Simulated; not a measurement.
What r²SCAN and CCSD(T) cost for C4H8F2S

C4H8F2S (SMILES CC(C)(S)C(F)F) has 15 atoms, and is taken here as neutral and with spin multiplicity 1. A run at the CCSD(T)/def2-SVP level (142 basis functions) needed 28 s, on 4 threads of an Arm Neoverse V2. Every run below took under a minute.

Neighbour distances include: C–S 1.86 Å, C–F 1.36 to 1.37 Å, C–C 1.53 Å, S–H 1.35 Å. Single points, run with an electronic-structure code. Each run used 4 threads of an Arm Neoverse V2.

Method   Basis                       Energy (hartree)  Correlation energy (hartree)  Wall time  Notes
MP2      def2-TZVPP (340 functions)  −754.07038        −1.36894                      8.1 s      11 frozen orbitals
CCSD(T)  def2-SVP (142 functions)    −753.31032        −1.16593                      28 s       11 frozen orbitals

No cost ratio is given, since the runs differ in settings.

Another geometry was used too. Neighbour distances include: C–S 1.85 Å, C–F 1.36 Å, C–C 1.52 to 1.53 Å, S–H 1.33 Å. Single point, run with an electronic-structure code. Settings: def2-SVP (142 functions); no search from other starts. r²SCAN-D4 took 1.7 s on 4 threads of an Arm Neoverse V2. Result: energy −754.52948 hartree.

The CCSD(T)/def2-SVP run was launched with:
    dft run input.yaml --threads 4 --pin off --max-ram 7830MiB --events-out events.jsonl --progress --plain --runs-dir runs

Times are wall-clock times, each measured once on a host shared with other jobs, which makes it rough. The times of the program are those of a development build of December 2026. Unless noted, its times include a search for a lower state from other starts. Results belong to these settings; their convergence is not shown here.
